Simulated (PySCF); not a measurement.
YHF2 at 9 levels of theory: results, times and hardware

YHF2 has 4 atoms, and is taken here as neutral and with spin multiplicity 1. A run at the CCSD(T)/def2-TZVPP level (132 basis functions) finished in 4.3 min in PySCF, on 1 thread of an Intel Xeon Platinum 8259CL (Cascade Lake). Every run below took under five minutes.

Neighbour distances: Y–F 1.98 Å, Y–H 2.00 Å. Single points, computed with PySCF 2.14.0. Settings: def2-TZVPP (132 functions); density fitting; core potential. Each run used 1 thread of an Intel Xeon Platinum 8259CL (Cascade Lake).

Method     Energy (hartree)  Correlation energy (hartree)  HOMO–LUMO gap (eV)  Dipole (D)  Wall time  Notes
PBE-D4     −238.67146        –                             3.08                2.52        11 s
SVWN5      −237.47001        –                             3.02                2.48        7.8 s
r²SCAN-D4  −238.78980        –                             3.86                2.65        15 s
B3LYP-D4   −238.87833        –                             4.56                2.63        8.7 s
PBE0-D4    −238.65205        –                             5.11                2.64        7.8 s
ωB97M-V    −238.73135        –                             8.64                2.69        48 s
B2PLYP     −238.67304        –                             –                   –           8.4 s      2 frozen orbitals
MP2        −238.36415        −0.76525                      –                   –           2.5 s      2 frozen orbitals
CCSD(T)    −238.39333        −0.79443                      –                   –           4.3 min    2 frozen orbitals

With matching settings and hardware, ωB97M-V took about 4.3 times as long as PBE-D4, B2PLYP about 0.76 times and CCSD(T) about 23 times. A ratio under one can come from fewer iterations or a quieter host. No ratio to PBE-D4 is drawn for MP2, because of a very short run. MP2 gives 96 % of the correlation energy of CCSD(T).

The CCSD(T) run was launched with:
    python input.py

Times are wall-clock times, each measured once on a host shared with other jobs, which makes it rough. Results belong to these settings; their convergence is not shown here.
